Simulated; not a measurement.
Timings for CHCaFSi: r²SCAN and PBE0

CHCaFSi (SMILES [F][Ca-]1[CH]=[Si+]1) has 5 atoms, and is taken here as neutral and with spin multiplicity 3, which need not be its ground state. A run at the PBE0/def2-TZVPD level (165 basis functions) finished in 34 s, on 2 threads of an Arm Neoverse V1. Every run below took under a minute.

Neighbour distances include: Ca–Si 3.06 Å, Ca–F 1.97 Å, Ca–C 2.48 Å, Si–C 1.66 Å. Single point, computed with an electronic-structure code. Settings: def2-TZVPD (165 functions); unrestricted. PBE0 took 34 s on 2 threads of an Arm Neoverse V1. Result: energy −1105.18336 hartree.

Another geometry was used too. Neighbour distances include: Ca–Si 2.79 Å, Ca–F 1.89 Å, Ca–C 2.30 Å, Si–C 1.73 Å. Single point, run with an electronic-structure code. Settings: def2-SVP (75 functions); unrestricted; no search from other starts. r²SCAN-D4 took 4.5 s on 2 threads of an Arm Neoverse V1. Result: energy −1105.14775 hartree.

The PBE0/def2-TZVPD run was launched with:
    dft run input.yaml --threads 2 --pin off --max-ram 4350MiB --events-out events.jsonl --progress --plain --runs-dir runs

Times are wall-clock times, each measured once on a host shared with other jobs, which makes it rough. The program was a development build of December 2026, and later builds may differ in speed. Unless noted, its times include a search for a lower state from other starts. The results hold for the settings shown, and need not be converged.
